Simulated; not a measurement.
# The cost of calculations on C2H3F2NSi

C2H3F2NSi (SMILES C=C=N[SiH](F)F) has 9 atoms, and is taken here as neutral and with spin multiplicity 1. A run at the CCSD(T)/def2-TZVPP level (239 basis functions) took 2.9 min, on 4 threads of an Arm Neoverse V1.

Neighbour distances include: Si–F 1.58 Å, Si–N 1.70 Å, C–N 1.21 Å, C–C 1.30 Å. Single points, run with an electronic-structure code. Each run used 4 threads of an Arm Neoverse V1.

| Method | Basis | Energy (hartree) | Correlation energy (hartree) | HOMO–LUMO gap (eV) | Dipole (D) | Wall time | Notes |
| --- | --- | --- | --- | --- | --- | --- | --- |
| PBE-D4 | def2-TZVPP (239 functions) | −621.72376 | – | 3.59 | 1.41 | 2.4 s | also forces |
| r²SCAN-D4 | def2-TZVPP (239 functions) | −622.04417 | – | 4.05 | 1.47 | 4.6 s | also forces |
| B3LYP-D4 | def2-TZVPP (239 functions) | −622.25862 | – | 5.35 | 1.52 | 4.0 s | also forces |
| PBE0-D4 | def2-TZVPP (239 functions) | −621.75487 | – | 5.80 | – | 2.7 s |  |
| ωB97X-V | def2-TZVPP (239 functions) | −622.06394 | – | 10.37 | – | 7.5 s |  |
| B2PLYP | def2-TZVPP (239 functions) | −621.89525 | – | – | – | 5.5 s | 10 frozen orbitals |
| MP2 | def2-QZVPP (445 functions) | −621.25714 | −1.20124 | – | – | 19 s | 10 frozen orbitals |
| CCSD(T) | def2-TZVPP (239 functions) | −621.20296 | −1.17227 | – | – | 2.9 min | 10 frozen orbitals |

With matching settings and hardware, r²SCAN-D4/def2-TZVPP took about 1.9 times as long as PBE-D4/def2-TZVPP, and B3LYP-D4/def2-TZVPP about 1.7 times. No ratio to PBE-D4/def2-TZVPP is drawn for the other higher levels, since the runs differ in settings.

The CCSD(T)/def2-TZVPP run was launched with `dft run in.yaml --threads 4 --pin off --events-out ev --progress --plain --max-ram 10444MiB`.

Each time is the wall time of a single run on a host shared with other jobs, which makes it rough. The program was a development build of December 2026, and later builds may differ in speed. Unless noted, its times include a search for a lower state from other starts. The results hold for the settings shown, and need not be converged.
